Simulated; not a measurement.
# What PBE and CCSD(T) cost for C2H6FNSn

C2H6FNSn (SMILES C=C(F)[NH][SnH3]) has 11 atoms, and is taken here as neutral and with spin multiplicity 1. A run at the CCSD(T)/def2-TZVPP level (258 basis functions) needed 6.0 min, on 4 threads of an Arm Neoverse V1. Every run below took under ten minutes.

Neighbour distances include: Sn–N 2.04 Å, C–F 1.35 Å, C–N 1.36 Å, C–C 1.33 Å. Single points, computed with an electronic-structure code. Settings: core potential. Each run used 4 threads of an Arm Neoverse V1.

| Method | Basis | Energy (hartree) | Correlation energy (hartree) | HOMO–LUMO gap (eV) | Dipole (D) | Wall time | Notes |
| --- | --- | --- | --- | --- | --- | --- | --- |
| PBE-D4 | def2-TZVPP (258 functions) | −448.51082 | – | 3.70 | 2.37 | 2.9 s | also forces |
| r²SCAN-D4 | def2-TZVPP (258 functions) | −448.73928 | – | 4.31 | 2.44 | 6.0 s | also forces |
| PBE0-D4 | def2-TZVPP (258 functions) | −448.53140 | – | 5.61 | – | 3.5 s |  |
| ωB97M-V | def2-TZVPP (258 functions) | −448.64006 | – | 9.19 | 2.43 | 14 s | also forces |
| ωB97X-V | def2-TZVPP (258 functions) | −448.68460 | – | 9.66 | – | 9.5 s |  |
| B2PLYP | def2-TZVPP (258 functions) | −448.39498 | – | – | – | 7.5 s | 8 frozen orbitals |
| MP2 | def2-QZVPP (490 functions) | −447.92175 | −1.38301 | – | – | 26 s | 8 frozen orbitals |
| CCSD(T) | def2-TZVPP (258 functions) | −447.70440 | −1.17811 | – | – | 6.0 min | 8 frozen orbitals |

On like hardware and at like settings, r²SCAN-D4/def2-TZVPP took about 2.1 times as long as PBE-D4/def2-TZVPP, and ωB97M-V/def2-TZVPP about 4.8 times. No ratio to PBE-D4/def2-TZVPP is drawn for the other higher levels, since the runs differ in settings.

The CCSD(T)/def2-TZVPP run was launched with `dft run in.yaml --threads 4 --pin off --events-out ev --progress --plain --max-ram 10444MiB`.

Times are wall-clock times, each measured once on a shared host, where other jobs can slow it. The program was a development build of December 2026, and later builds may differ in speed. Unless noted, its times include a search for a lower state from other starts. The results hold for the settings shown, and need not be converged.
